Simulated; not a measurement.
What HF and r²SCAN cost for C3H2SZn

C3H2SZn (SMILES C1=[C]2[Zn][S]C12) has 7 atoms, and is taken here as neutral and with spin multiplicity 1. A run at the r²SCAN-D4/def2-SVP level (101 basis functions) finished in 4.5 s, on 2 threads of an Intel Xeon at 2.5 GHz (Skylake/Cascade Lake).

Neighbour distances include: Zn–S 2.37 Å, Zn–C 2.02 Å, C–S 1.76 Å, C–C 1.30 to 1.52 Å. Single points, computed with an electronic-structure code. Each run used 2 threads of an Intel Xeon at 2.5 GHz (Skylake/Cascade Lake).

Method     Basis                     Energy (hartree)  HOMO–LUMO gap (eV)  Wall time  Notes
r²SCAN-D4  def2-SVP (101 functions)  −2292.39849       1.66                4.5 s      no search from other starts
HF         STO-3G (44 functions)     −2263.69219       –                   4.8 s

No ratio is drawn from the two times, since the runs differ in settings.

The r²SCAN-D4/def2-SVP run was launched with:
    dft run input.yaml --threads 2 --pin off --max-ram 4350MiB --events-out events.jsonl --progress --plain --runs-dir runs

Each time is the wall time of a single run on a shared host, where other jobs can slow it. The times of the program are those of a development build of December 2026. Unless noted, its times include a search for a lower state from other starts. Results belong to these settings; their convergence is not shown here.
